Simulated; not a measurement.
# What HF and r²SCAN cost for C5H7ClF

C5H7ClF (SMILES C=C([CH+]CCl)CF) has 14 atoms, and is taken here with a charge of +1 and with spin multiplicity 1. A run at the r²SCAN-D4/def2-SVP level (137 basis functions) finished in 2.2 s, on 4 threads of an Arm Neoverse V1. Every run below took under ten seconds.

Neighbour distances: C–Cl 1.77 Å, C–F 1.37 Å, C–C 1.36 to 1.51 Å, C–H 1.08 to 1.11 Å. Single points, run with an electronic-structure code. Each run used 4 threads of an Arm Neoverse V1.

| Method | Basis | Energy (hartree) | Wall time | Notes |
| --- | --- | --- | --- | --- |
| r²SCAN-D4 | def2-SVP (137 functions) | −753.87383 | 2.2 s | no search from other starts |
| HF | STO-3G (46 functions) | −743.41009 | 0.20 s |  |

No ratio is drawn from the two times, since the runs differ in settings.

The r²SCAN-D4/def2-SVP run was launched with `dft run input.yaml --threads 4 --pin off --max-ram 7830MiB --events-out events.jsonl --progress --plain --runs-dir runs`.

Times are wall-clock times, each measured once on a shared host, where other jobs can slow it. The times of the program are those of a development build of December 2026. Unless noted, its times include a search for a lower state from other starts. Results belong to these settings; their convergence is not shown here.
